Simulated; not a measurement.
SiHS2 at 7 levels of theory: results, times and hardware

SiHS2 has 4 atoms, and is taken here with a charge of +1 and with spin multiplicity 3, which need not be its ground state. A run at the CCSD(T)/def2-TZVPP level (140 basis functions) needed 38 s, on one NVIDIA H100 GPU and 1 thread of an AMD EPYC 7R13 (Zen 3). Every run below took under a minute.

Neighbour distances: Si–S 1.99 Å, Si–H 1.48 Å. Single points, computed with an electronic-structure code. Settings: unrestricted.

Method   Basis                       Energy (hartree)  Correlation energy (hartree)  Wall time  Hardware                                           Notes
PBE      cc-pVDZ (59 functions)      −1085.65379       –                             10 s       1 thread, AMD EPYC 7R13 (Zen 3)
r²SCAN   cc-pVDZ (59 functions)      −1086.05733       –                             22 s       1 thread, AMD EPYC 7R13 (Zen 3)
B3LYP    cc-pVDZ (59 functions)      −1086.18608       –                             11 s       1 thread, AMD EPYC 7R13 (Zen 3)
PBE0     cc-pVDZ (59 functions)      −1085.73538       –                             8.0 s      1 thread, AMD EPYC 7R13 (Zen 3)
ωB97M-V  cc-pVDZ (59 functions)      −1086.07116       –                             36 s       1 thread, AMD EPYC 7R13 (Zen 3)
B2PLYP   cc-pVDZ (59 functions)      −1085.73246       –                             11 s       1 thread, AMD EPYC 7R13 (Zen 3)                    15 frozen orbitals
CCSD(T)  def2-TZVPP (140 functions)  −1084.77188       −0.44063                      38 s       1 × NVIDIA H100 + 1 thread, AMD EPYC 7R13 (Zen 3)  15 frozen orbitals

No ratio to PBE/cc-pVDZ is drawn for the higher levels, because of different hardware or settings or searches for a lower state.

The CCSD(T)/def2-TZVPP run was launched with:
    dft run in.yaml --threads 1 --pin off --events-out ev --progress --plain --max-ram 24576MiB --backend cuda --devices 0, --max-vram 18GiB

Times are wall-clock times, each measured once on a host shared with other jobs, which makes it rough. Other jobs may have used the GPU too. The times of the program are those of a development build of December 2026. Unless noted, its times include a search for a lower state from other starts. The results hold for the settings shown, and need not be converged.
